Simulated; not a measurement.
# B2H6 at 12 levels of theory: results, times and hardware

B2H6 has 8 atoms, and is taken here as neutral and with spin multiplicity 3, which need not be its ground state. A run at the full CI/STO-3G level (16 basis functions) needed 76 s, on 1 thread of an Arm Neoverse V2. Every run below took under five minutes.

Neighbour distances: B–B 1.81 Å, B–H 1.17 to 1.31 Å. Single points, computed with an electronic-structure code. Settings: STO-3G (16 functions); unrestricted. Hardware for each run: 1 thread of an Arm Neoverse V2.

| Method | Energy (hartree) | Correlation energy (hartree) | Wall time | Notes |
| --- | --- | --- | --- | --- |
| BLYP | −52.31541 | – | 1.6 s |  |
| PBE | −52.26834 | – | 1.8 s |  |
| r²SCAN | −52.32284 | – | 3.9 s |  |
| HF | −51.82768 | – | 0.14 s |  |
| B3LYP | −52.36828 | – | 1.8 s |  |
| HSE06 | −52.26760 | – | 2.3 s |  |
| ωB97M-V | −52.29247 | – | 24 s |  |
| B2PLYP | −52.20538 | – | 2.3 s | 2 frozen orbitals |
| MP2 | −51.91679 | −0.08911 | 0.16 s | 2 frozen orbitals |
| RPA@PBE | −52.06001 | −0.24441 | 2.0 s | 2 frozen orbitals |
| CCSD(T) | −51.96524 | −0.13756 | 0.26 s | 2 frozen orbitals |
| full CI | −51.96656 | – | 76 s | 2 frozen orbitals |

No ratio to PBE is drawn for the higher levels, because of different settings or searches for a lower state. MP2 gives 65 % of the correlation energy of CCSD(T). The T1 diagnostic reaches 0.094, so coupled cluster is less dependable here than usual.

The full CI run was launched with `dft run run.yaml --threads 1 --pin off --max-ram 2610MiB --events-out events.jsonl --progress --plain --runs-dir runs`.

Each time is the wall time of a single run on a host shared with other jobs, which makes it rough. The program was a development build of December 2026, and later builds may differ in speed. Unless noted, its times include a search for a lower state from other starts. The results hold for the settings shown, and need not be converged.
